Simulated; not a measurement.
# The cost of calculations on C12H28Al2Cl2

C12H28Al2Cl2 has 44 atoms, and is taken here as neutral and with spin multiplicity 3, which need not be its ground state. A run at the PBE0-D4/def2-TZVP level (688 basis functions) took 12 s, on one NVIDIA H100 GPU and 2 threads of an AMD EPYC 7R13 (Zen 3). Every run below took under a minute.

Neighbour distances: Al–Cl 2.34 Å, Al–C 1.97 Å, C–C 1.53 to 1.54 Å, C–H 1.10 to 1.11 Å. Single points, run with an electronic-structure code. Settings: def2-TZVP (688 functions); unrestricted; no search from other starts; density fitting. Each one ran with one NVIDIA H100 GPU and 2 threads of an AMD EPYC 7R13 (Zen 3).

| Method | Energy (hartree) | Wall time | Notes |
| --- | --- | --- | --- |
| PBE-D4 | −1878.33909 | 7.0 s | started from an earlier run |
| r²SCAN-D4 | −1879.22275 | 9.5 s | started from an earlier run |
| PBE0-D4 | −1878.52369 | 12 s |  |

No ratio to PBE-D4 is drawn for r²SCAN-D4 or PBE0-D4, because of different settings or a start from an earlier run.

The PBE0-D4 run was launched with `dft run in.yaml --threads 2 --pin off --events-out ev --progress --plain --max-ram 32768MiB --backend cuda --devices 0, --max-vram 18GiB`.

Times are wall-clock times, each measured once on a host shared with other jobs, which makes it rough. Other jobs may have used the GPU too. The program was a development build of December 2026, and later builds may differ in speed. The results hold for the settings shown, and need not be converged.
